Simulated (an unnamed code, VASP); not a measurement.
# What r²SCAN cost for TiAg2S3

The system is a crystal of composition TiAg2S3. A relaxation of cell and atoms at the r²SCAN+rVV10 level (6 atoms, 6×6×4 k mesh) took 73 s in the unnamed code, on 2 threads of an AMD EPYC 7R13 (Zen 3).

Starting cell: 6 atoms, space group Cmmm, edges of 4.714, 4.714 and 5.888 Å, angles of 90°, 90° and 113.8°, 19.95 Å³ per atom. Relaxation of cell and atoms, run with the unnamed code. Settings: plane waves to 500 eV with PAW; a 6×6×4 k mesh; no spin polarisation. r²SCAN+rVV10 took 73 s on 2 threads of an AMD EPYC 7R13 (Zen 3). Result: relaxed volume 21.16 Å³/atom, no gap.

The cell is the same as at the start above. Single point with forces and stress, computed with VASP 6.6.1. Settings: plane waves to 500 eV with PAW (Ag, S, Ti_sv); a 4×4×4 k mesh; no spin polarisation; PBEsol, with 1 MPI rank on an Intel Xeon. Result: no gap, pressure 0.0 GPa.

The r²SCAN+rVV10 run was launched with `dft run input.yaml --threads 2 --pin off --max-ram 29491MiB --backend cpu --events-out ev --progress --plain --runs-dir out`.

Times are wall-clock times, each measured once on a host shared with other jobs, which makes it rough. The times of the unnamed code are those of a development build of December 2026. Results belong to these settings; their convergence is not shown here.
